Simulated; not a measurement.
# The cost of calculations on MgSiH2Cl

MgSiH2Cl (SMILES [SiH2+][Mg][Cl]) has 5 atoms, and is taken here with a charge of +1 and with spin multiplicity 1. A run at the CCSD(T)/def2-TZVPP level (144 basis functions) finished in 22 s, on 2 threads of an Arm Neoverse V1. Every run below took under a minute.

Neighbour distances: Mg–Cl 2.13 Å, Mg–Si 2.69 Å, Si–H 1.49 Å. Single points, run with an electronic-structure code. Settings: def2-TZVPP (144 functions). Each one ran with 2 threads of an Arm Neoverse V1.
- PBE-D4: 2.6 s; energy −950.27835 hartree
- r²SCAN-D4: 5.0 s; energy −950.65608 hartree
- B3LYP-D4: 3.1 s; energy −950.80855 hartree
- PBE0-D4: 3.5 s; energy −950.36417 hartree, HOMO–LUMO gap 3.04 eV
- ωB97M-V: 9.0 s; energy −950.68597 hartree
- CCSD(T) (11 frozen orbitals): 22 s; energy −949.55000 hartree, correlation energy −0.53037 hartree

On like hardware and at like settings, r²SCAN-D4 took about 2.0 times as long as PBE-D4, ωB97M-V about 3.5 times and CCSD(T) about 8.4 times.

The CCSD(T) run was launched with `dft run in.yaml --threads 2 --pin off --events-out ev --progress --plain --max-ram 4352MiB`.

Times are wall-clock times, each measured once on a host shared with other jobs, which makes it rough. The program was a development build of December 2026, and later builds may differ in speed. Unless noted, its times include a search for a lower state from other starts. The results hold for the settings shown, and need not be converged.
